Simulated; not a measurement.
# How long does CCSDT(Q) take for CHGaN?

CHGaN has 4 atoms, and is taken here as neutral and with spin multiplicity 2. A run at the CCSDT(Q)/cc-pVTZ level (117 basis functions) finished in 64 s, on one NVIDIA H100 GPU and 2 threads of an AMD EPYC 7R13 (Zen 3). Every run below took under five minutes.

Neighbour distances: Ga–N 2.36 Å, Ga–C 1.94 Å, C–N 1.25 Å, C–H 1.10 Å. Single points, computed with an electronic-structure code.

| Method | Basis | Energy (hartree) | Correlation energy (hartree) | Wall time | Hardware | Notes |
| --- | --- | --- | --- | --- | --- | --- |
| PBE | cc-pVDZ (60 functions) | −2017.81467 | – | 2.1 s | 1 thread, Arm Neoverse V1 | unrestricted |
| r²SCAN | cc-pVDZ (60 functions) | −2018.14719 | – | 5.5 s | 1 thread, Arm Neoverse V1 | unrestricted |
| HF | cc-pVDZ (60 functions) | −2016.06473 | – | 3.2 s | 1 thread, Arm Neoverse V1 | unrestricted |
| B3LYP | cc-pVDZ (60 functions) | −2018.26628 | – | 3.1 s | 1 thread, Arm Neoverse V1 | unrestricted |
| PBE0 | cc-pVDZ (60 functions) | −2017.84932 | – | 3.4 s | 1 thread, Arm Neoverse V1 | unrestricted |
| ωB97M-V | cc-pVDZ (60 functions) | −2018.08119 | – | 14 s | 1 thread, Arm Neoverse V1 | unrestricted |
| B2PLYP | cc-pVDZ (60 functions) | −2017.70595 | – | 3.8 s | 1 thread, Arm Neoverse V1 | 16 frozen orbitals; unrestricted |
| MP2 | def2-SVP (65 functions) | −2016.06302 | −0.29846 | 2.1 s | 1 thread, Arm Neoverse V1 | 16 frozen orbitals; unrestricted; density fitting |
| RPA@PBE | cc-pVDZ (60 functions) | −2016.54952 | −0.53484 | 4.0 s | 1 thread, Arm Neoverse V1 | 16 frozen orbitals; unrestricted |
| MRCISD+Q(9,9) | cc-pVDZ (60 functions) | −2016.41714 | – | 17 s | 1 thread, Arm Neoverse V1 | frozen core; restricted open-shell |
| CCSD(T) | cc-pVDZ (60 functions) | −2016.41842 | −0.35369 | 10 s | 1 thread, Arm Neoverse V1 | 16 frozen orbitals; unrestricted |
| CCSDT(Q) | cc-pVDZ (60 functions) | −2016.42182 | −0.35708 | 72 s | 1 thread, Arm Neoverse V1 | 16 frozen orbitals; unrestricted |
| CCSDT(Q) | cc-pVTZ (117 functions) | −2016.58561 | −0.42614 | 64 s | 1 × NVIDIA H100 + 2 threads, AMD EPYC 7R13 (Zen 3) | 16 frozen orbitals; unrestricted |

No ratio to PBE/cc-pVDZ is drawn for the higher levels, because of different hardware or settings or searches for a lower state. ⟨S²⟩ of the unrestricted determinant reaches 0.99, against 0.75 for a pure spin state. CCSDT(Q)/cc-pVDZ lies 3.40 millihartree below CCSD(T)/cc-pVDZ. The T1 diagnostic reaches 0.058, so coupled cluster is less dependable here than usual.

The CCSDT(Q)/cc-pVTZ run was launched with `dft run in.yaml --threads 2 --pin off --events-out ev --progress --plain --max-ram 24576MiB --backend cuda --devices 0, --max-vram 18GiB`.

Each time is the wall time of a single run on a host shared with other jobs, which makes it rough. Other jobs may have used the GPU too. The program was a development build of December 2026, and later builds may differ in speed. Unless noted, its times include a search for a lower state from other starts. Results belong to these settings; their convergence is not shown here.
